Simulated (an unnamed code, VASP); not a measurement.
# SiC5: results and run times by method

The system is a crystal of composition SiC5. A run at the HSE06 level (6 atoms, 6×6×2 k mesh) finished in 14 s in the unnamed code, on 4 threads of an Arm Neoverse V2.

Cell: 6 atoms, space group P3m1, edges of 2.725, 2.725 and 6.745 Å, angles of 90°, 90° and 120°, 7.23 Å³ per atom. Single points with forces, stress and bands on a path, run with the unnamed code. Settings: no spin polarisation. Each one ran with 4 threads of an Arm Neoverse V2.

| Method | Basis | k mesh | Gap (eV) | Pressure (GPa) | Largest force (eV/Å) | Wall time | Notes |
| --- | --- | --- | --- | --- | --- | --- | --- |
| PBE | PAW, 420 eV | 12×12×4 | 1.37 | 3.6 | 0.446 | 2.5 s |  |
| r²SCAN | PAW, 500 eV | 12×12×4 | 1.67 | 0.0 | 0.002 | 4.5 s | also fields on a grid |
| HSE06 | PAW, 420 eV | 6×6×2 | 2.32 | −4.0 | 0.255 | 14 s |  |
| PBE0 | PAW, 420 eV | 6×6×2 | 3.06 | −4.1 | 0.255 | 14 s |  |

No ratio to PBE is drawn for r²SCAN, HSE06 or PBE0, since the runs differ in settings.

Starting cell: 6 atoms, space group P3m1, edges of 2.731, 2.731 and 6.779 Å, angles of 90°, 90° and 120°, 7.30 Å³ per atom. Relaxation of cell and atoms, run with VASP 6.6.1. Settings: plane waves to 660 eV with PAW (C, Si); a 12×12×4 k mesh; no spin polarisation; r²SCAN with 1 MPI rank on an Intel Xeon 6975P-C (Granite Rapids). Result: relaxed volume 7.22 Å³/atom, gap 1.70 eV.

The HSE06 run was launched with `dft run input.yaml --threads 4 --pin off --max-ram 6451MiB --backend cpu --events-out ev --progress --plain --runs-dir out`.

Times are wall-clock times, each measured once on a host shared with other jobs, which makes it rough. The times of the unnamed code are those of a development build of December 2026. Gaps are read on the k mesh, which can miss the band edges. The results hold for the settings shown, and need not be converged.
